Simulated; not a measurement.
# How long does CCSD(T) take for CH5FGeO?

CH5FGeO (SMILES O[CH](F)[GeH3]) has 9 atoms, and is taken here as neutral and with spin multiplicity 1. A run at the CCSD(T)/def2-TZVPP level (211 basis functions) finished in 24 s, on 4 threads of an Intel Xeon 6975P-C (Granite Rapids). Every run below took under a minute.

Neighbour distances include: Ge–C 1.99 Å, C–F 1.39 Å, C–O 1.38 Å, Ge–H 1.53 to 1.54 Å. Single points, run with an electronic-structure code. Hardware for each run: 4 threads of an Intel Xeon 6975P-C (Granite Rapids).

| Method | Basis | Energy (hartree) | Correlation energy (hartree) | HOMO–LUMO gap (eV) | Dipole (D) | Wall time | Notes |
| --- | --- | --- | --- | --- | --- | --- | --- |
| BLYP-D4 | def2-TZVPP (211 functions) | −2293.27879 | – | 6.53 | – | 0.85 s |  |
| revPBE-D4 | def2-TZVPP (211 functions) | −2293.04120 | – | 6.64 | – | 0.85 s |  |
| B97M-V | def2-TZVPP (211 functions) | −2292.80838 | – | 7.28 | – | 3.0 s |  |
| r²SCAN-D4 | def2-TZVPP (211 functions) | −2293.14547 | – | 7.51 | 1.69 | 1.9 s | also forces |
| HSE06-D4 | def2-TZVPP (211 functions) | −2292.76404 | – | 8.18 | – | 1.4 s |  |
| PBE0-D4 | def2-TZVPP (211 functions) | −2292.77378 | – | 8.96 | – | 1.2 s |  |
| r²SCANh-D4 | def2-TZVPP (211 functions) | −2293.12537 | – | 8.33 | – | 1.9 s |  |
| PBE-QIDH | def2-TZVPP (211 functions) | −2292.41439 | – | – | – | 2.0 s | 12 frozen orbitals |
| MP2 | def2-QZVPP (410 functions) | −2291.81149 | −1.24242 | – | – | 8.5 s | 12 frozen orbitals |
| RPA@PBE | def2-TZVPP (211 functions) | −2291.90038 | −1.45009 | – | – | 1.9 s | 12 frozen orbitals |
| CCSD(T) | def2-TZVPP (211 functions) | −2291.49570 | −0.97857 | – | – | 24 s | 12 frozen orbitals |

At the same numerical settings on the same kind of machine, PBE-QIDH/def2-TZVPP took about 0.68 times as long as B97M-V/def2-TZVPP, RPA@PBE/def2-TZVPP about 0.61 times and CCSD(T)/def2-TZVPP about 7.8 times. A ratio under one can come from fewer iterations or a quieter host. No ratio to B97M-V/def2-TZVPP is drawn for MP2/def2-QZVPP, since the runs differ in settings.

The CCSD(T)/def2-TZVPP run was launched with `dft run in.yaml --threads 4 --pin off --events-out ev --progress --plain --max-ram 10444MiB`.

Times are wall-clock times, each measured once on a shared host, where other jobs can slow it. The times of the program are those of a development build of December 2026. Unless noted, its times include a search for a lower state from other starts. The results hold for the settings shown, and need not be converged.
